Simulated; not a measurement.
NbH2O2F3 at 11 levels of theory: results, times and hardware

NbH2O2F3 (SMILES [OH][Nb]([OH])([F])([F])[F]) has 8 atoms, and is taken here as neutral and with spin multiplicity 1. A run at the CCSD(T)/def2-TZVPP level (239 basis functions) needed 88 s, on 4 threads of an Intel Xeon 6975P-C (Granite Rapids). Every run below took under five minutes.

Neighbour distances: Nb–F 1.86 to 1.87 Å, Nb–O 1.87 Å, O–H 0.95 to 0.96 Å. Single points, run with an electronic-structure code. Settings: core potential. Each run used 4 threads of an Intel Xeon 6975P-C (Granite Rapids).

Method     Basis                       Energy (hartree)  Correlation energy (hartree)  HOMO–LUMO gap (eV)  Dipole (D)  Wall time  Notes
LDA        def2-TZVPP (239 functions)  −505.61666        –                             5.36                –           1.7 s
BLYP-D4    def2-TZVPP (239 functions)  −508.64035        –                             5.32                –           1.5 s
B97M-V     def2-TZVPP (239 functions)  −508.53566        –                             5.94                –           4.7 s
r²SCAN-D4  def2-TZVPP (239 functions)  −508.53005        –                             5.82                4.46        2.7 s      also forces
BHLYP-D4   def2-TZVPP (239 functions)  −508.37473        –                             10.54               –           2.3 s
HSE06-D4   def2-TZVPP (239 functions)  −508.19747        –                             7.10                –           2.3 s
PBE0-D4    def2-TZVPP (239 functions)  −508.21717        –                             7.89                –           2.6 s
PBE-QIDH   def2-TZVPP (239 functions)  −508.09536        –                             –                   –           3.8 s      5 frozen orbitals
MP2        def2-QZVPP (426 functions)  −507.94670        −1.86078                      –                   –           11 s       5 frozen orbitals
RPA@PBE    def2-TZVPP (239 functions)  −508.45268        −2.51225                      –                   –           4.3 s      5 frozen orbitals
CCSD(T)    def2-TZVPP (239 functions)  −507.80708        −1.74662                      –                   –           88 s       5 frozen orbitals

At the same numerical settings on the same kind of machine, PBE-QIDH/def2-TZVPP took about 2.2 times as long as LDA/def2-TZVPP, RPA@PBE/def2-TZVPP about 2.5 times and CCSD(T)/def2-TZVPP about 51 times. No ratio to LDA/def2-TZVPP is drawn for r²SCAN-D4/def2-TZVPP or MP2/def2-QZVPP, since the runs differ in settings.

The CCSD(T)/def2-TZVPP run was launched with:
    dft run in.yaml --threads 4 --pin off --events-out ev --progress --plain --max-ram 10444MiB

Times are wall-clock times, each measured once on a shared host, where other jobs can slow it. The program was a development build of December 2026, and later builds may differ in speed. Unless noted, its times include a search for a lower state from other starts. Results belong to these settings; their convergence is not shown here.
